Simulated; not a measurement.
# The cost of calculations on Si2NH5F2

Si2NH5F2 (SMILES N[Si](F)(F)[SiH3]) has 10 atoms, and is taken here as neutral and with spin multiplicity 1. A run at the CCSD(T)/def2-TZVPP level (247 basis functions) finished in 2.4 min, on 4 threads of an Arm Neoverse V1. Every run below took under five minutes.

Neighbour distances include: Si–Si 2.33 Å, Si–F 1.59 to 1.60 Å, Si–N 1.69 Å, Si–H 1.49 Å. Single points, computed with an electronic-structure code. Each one ran with 4 threads of an Arm Neoverse V1.

| Method | Basis | Energy (hartree) | Correlation energy (hartree) | HOMO–LUMO gap (eV) | Dipole (D) | Wall time | Notes |
| --- | --- | --- | --- | --- | --- | --- | --- |
| BLYP-D4 | def2-TZVPP (247 functions) | −836.70951 | – | 5.83 | – | 1.9 s |  |
| revPBE-D4 | def2-TZVPP (247 functions) | −836.54197 | – | 5.82 | – | 1.9 s |  |
| B97M-V | def2-TZVPP (247 functions) | −836.50848 | – | 6.29 | – | 8.0 s |  |
| r²SCAN-D4 | def2-TZVPP (247 functions) | −836.57540 | – | 6.40 | 2.33 | 4.0 s | also forces |
| BHLYP-D4 | def2-TZVPP (247 functions) | −836.64887 | – | 10.35 | – | 2.8 s |  |
| HSE06-D4 | def2-TZVPP (247 functions) | −836.21812 | – | 7.32 | – | 3.1 s |  |
| PBE0-D4 | def2-TZVPP (247 functions) | −836.24284 | – | 8.11 | – | 2.9 s |  |
| PBE-QIDH | def2-TZVPP (247 functions) | −836.04066 | – | – | – | 5.0 s | 13 frozen orbitals |
| MP2 | def2-QZVPP (461 functions) | −835.48987 | −1.03712 | – | – | 19 s | 13 frozen orbitals |
| RPA@PBE | def2-TZVPP (247 functions) | −835.88482 | −1.53296 | – | – | 4.7 s | 13 frozen orbitals |
| CCSD(T) | def2-TZVPP (247 functions) | −835.44302 | −1.02145 | – | – | 2.4 min | 13 frozen orbitals |

At the same numerical settings on the same kind of machine, PBE-QIDH/def2-TZVPP took about 2.6 times as long as BLYP-D4/def2-TZVPP, RPA@PBE/def2-TZVPP about 2.5 times and CCSD(T)/def2-TZVPP about 77 times. No ratio to BLYP-D4/def2-TZVPP is drawn for r²SCAN-D4/def2-TZVPP or MP2/def2-QZVPP, since the runs differ in settings.

The CCSD(T)/def2-TZVPP run was launched with `dft run in.yaml --threads 4 --pin off --events-out ev --progress --plain --max-ram 10444MiB`.

Each time is the wall time of a single run on a shared host, where other jobs can slow it. The program was a development build of December 2026, and later builds may differ in speed. Unless noted, its times include a search for a lower state from other starts. The results hold for the settings shown, and need not be converged.
